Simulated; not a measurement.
The cost of calculations on C2HF3Ti

C2HF3Ti has 7 atoms, and is taken here as neutral and with spin multiplicity 3, which need not be its ground state. A run at the CCSD(T)/def2-SVP level (106 basis functions) finished in 44 s, on 2 threads of an Intel Xeon 6975P-C (Granite Rapids).

Neighbour distances include: Ti–F 1.76 Å, Ti–C 2.18 to 2.22 Å, C–F 1.30 Å, C–C 1.26 Å. Single points, run with an electronic-structure code. Settings: unrestricted. Each one ran with 2 threads of an Intel Xeon 6975P-C (Granite Rapids).

Method   Basis                       Energy (hartree)  Correlation energy (hartree)  Wall time  Notes
MP2      def2-TZVPP (233 functions)  −1224.68392       −1.40980                      25 s       10 frozen orbitals
CCSD(T)  def2-SVP (106 functions)    −1223.79316       −1.10830                      44 s       10 frozen orbitals

No ratio is drawn from the two times, since the runs differ in settings.

The CCSD(T)/def2-SVP run was launched with:
    dft run input.yaml --threads 2 --pin off --max-ram 5220MiB --events-out events.jsonl --progress --plain --runs-dir runs

Each time is the wall time of a single run on a host shared with other jobs, which makes it rough. The program was a development build of December 2026, and later builds may differ in speed. Unless noted, its times include a search for a lower state from other starts. Results belong to these settings; their convergence is not shown here.
